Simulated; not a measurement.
# Timings for C8H8: r²SCAN, CCSD(T) and more

C8H8 (SMILES C#CC1CC(C#C)C1) has 16 atoms, and is taken here as neutral and with spin multiplicity 1. A run at the CCSD(T)/def2-SVP level (152 basis functions) took 1.8 min, on 2 threads of an Intel Xeon at 2.5 GHz (Skylake/Cascade Lake).

Neighbour distances: C–C 1.21 to 1.55 Å, C–H 1.07 to 1.10 Å. Single points, run with an electronic-structure code. Each run used 2 threads of an Intel Xeon at 2.5 GHz (Skylake/Cascade Lake).

| Method | Basis | Energy (hartree) | Correlation energy (hartree) | Wall time | Notes |
| --- | --- | --- | --- | --- | --- |
| MP2 | def2-TZVPP (360 functions) | −308.82041 | −1.26706 | 44 s | 8 frozen orbitals |
| CCSD(T) | def2-SVP (152 functions) | −308.36802 | −1.15268 | 1.8 min | 8 frozen orbitals |

No cost ratio is given, since the runs differ in settings.

Another geometry was used too. Neighbour distances: C–C 1.20 to 1.54 Å, C–H 1.05 to 1.09 Å. Single point, run with an electronic-structure code. Settings: def2-SVP (152 functions); no search from other starts. r²SCAN-D4 took 6.9 s on 2 threads of an Intel Xeon at 2.5 GHz (Skylake/Cascade Lake). Result: energy −309.07180 hartree, HOMO–LUMO gap 6.51 eV.

The CCSD(T)/def2-SVP run was launched with `dft run input.yaml --threads 2 --pin off --max-ram 5220MiB --events-out events.jsonl --progress --plain --runs-dir runs`.

Times are wall-clock times, each measured once on a host shared with other jobs, which makes it rough. The program was a development build of December 2026, and later builds may differ in speed. Unless noted, its times include a search for a lower state from other starts. Results belong to these settings; their convergence is not shown here.
